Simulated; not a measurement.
# What PBE and CCSD(T) cost for AlBH5O2

AlBH5O2 has 9 atoms, and is taken here with a charge of +1 and with spin multiplicity 1. A run at the CCSD(T)/def2-TZVPP level (205 basis functions) finished in 57 s, on 2 threads of an Arm Neoverse V2. Every run below took under a minute.

Neighbour distances include: Al–O 2.02 Å, Al–B 2.45 Å, B–O 1.26 Å, O–H 0.96 to 0.97 Å. No bond of normal length joins AlBH3O2 and H2, which come within 1.84 Å. Single points, run with an electronic-structure code. Settings: def2-TZVPP (205 functions). Hardware for each run: 2 threads of an Arm Neoverse V2.

| Method | Energy (hartree) | Correlation energy (hartree) | HOMO–LUMO gap (eV) | Wall time | Notes |
| --- | --- | --- | --- | --- | --- |
| PBE-D4 | −420.21132 | – | – | 2.4 s |  |
| r²SCAN-D4 | −420.42202 | – | – | 4.0 s |  |
| B3LYP-D4 | −420.59397 | – | – | 2.6 s |  |
| PBE0-D4 | −420.23534 | – | 4.15 | 2.8 s |  |
| ωB97M-V | −420.47260 | – | – | 9.5 s |  |
| CCSD(T) | −419.79042 | −0.70781 | – | 57 s | 8 frozen orbitals |

At the same numerical settings on the same kind of machine, r²SCAN-D4 took about 1.6 times as long as PBE-D4, ωB97M-V about 4.0 times and CCSD(T) about 23 times.

The CCSD(T) run was launched with `dft run in.yaml --threads 2 --pin off --events-out ev --progress --plain --max-ram 4352MiB`.

Each time is the wall time of a single run on a shared host, where other jobs can slow it. The times of the program are those of a development build of December 2026. Unless noted, its times include a search for a lower state from other starts. The results hold for the settings shown, and need not be converged.
